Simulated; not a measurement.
How long does r²SCAN take for ZrPd3?

The system is a crystal of composition ZrPd3. A relaxation of cell and atoms at the r²SCAN level (16 atoms, 9×9×4 k mesh) needed 3.4 min, on 4 threads of an Arm Neoverse V2. Every run below took under five minutes.

Starting cell: 16 atoms, space group P6_3/mmc, edges of 5.688, 5.688 and 9.342 Å, angles of 90°, 90° and 120°, 16.36 Å³ per atom. Relaxations of cell and atoms, run with an electronic-structure code. Settings: a 9×9×4 k mesh; no spin polarisation. Hardware for each run: 4 threads of an Arm Neoverse V2.

Method  Basis        Relaxed volume (Å³/atom)  Gap (eV)  Wall time
PBE     PAW, 420 eV  16.34                     none      85 s
r²SCAN  PAW, 500 eV  16.00                     none      3.4 min

No cost ratio is given, since the runs differ in settings.

The r²SCAN run was launched with:
    dft run input.yaml --threads 4 --pin off --max-ram 8192MiB --backend cpu --events-out ev --progress --plain --runs-dir out

Times are wall-clock times, each measured once on a host shared with other jobs, which makes it rough. The times of the program are those of a development build of December 2026. Results belong to these settings; their convergence is not shown here.
